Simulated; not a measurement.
# How long does CCSD(T) take for GeSe2?

GeSe2 has 3 atoms, and is taken here with a charge of +1 and with spin multiplicity 4, which need not be its ground state. A run at the CCSD(T)/def2-SVP level (96 basis functions) finished in 9.0 s, on 4 threads of an Arm Neoverse V1, building on an earlier run. Every run below took under ten seconds.

Neighbour distances: Se–Se 2.18 Å, Ge–Se 2.79 to 2.83 Å. Single points, computed with an electronic-structure code. Settings: unrestricted; no search from other starts; started from an earlier run. Each run used 4 threads of an Arm Neoverse V1.

| Method | Basis | Energy (hartree) | Correlation energy (hartree) | Wall time | Notes |
| --- | --- | --- | --- | --- | --- |
| PBE-D4 | def2-TZVP (144 functions) | −6878.77925 | – | 2.7 s |  |
| r²SCAN-D4 | def2-TZVP (144 functions) | −6879.76267 | – | 6.5 s |  |
| HF | def2-TZVP (144 functions) | −6874.78266 | – | 5.5 s |  |
| B3LYP-D4 | def2-TZVP (144 functions) | −6879.91864 | – | 4.7 s |  |
| PBE0-D4 | def2-TZVP (144 functions) | −6878.97149 | – | 5.5 s |  |
| r²SCANh-D4 | def2-TZVP (144 functions) | −6879.74688 | – | 9.0 s |  |
| PBE-QIDH | def2-TZVP (144 functions) | −6877.98924 | – | 9.0 s | 27 frozen orbitals |
| MP2 | def2-TZVP (144 functions) | −6875.47870 | −0.69604 | 5.5 s | 27 frozen orbitals |
| RPA@PBE | def2-TZVP (144 functions) | −6875.78092 | −1.06094 | 3.9 s | 27 frozen orbitals |
| CCSD(T) | def2-SVP (96 functions) | −6874.56617 | −0.65049 | 9.0 s | 27 frozen orbitals |

No ratio to PBE-D4/def2-TZVP is drawn for the higher levels, because of different settings or a start from an earlier run.

The CCSD(T)/def2-SVP run was launched with `dft run in.yaml --threads 4 --pin off --events-out ev --progress --plain --max-ram 3916MiB`.

Each time is the wall time of a single run on a shared host, where other jobs can slow it. The times of the program are those of a development build of December 2026. Results belong to these settings; their convergence is not shown here.
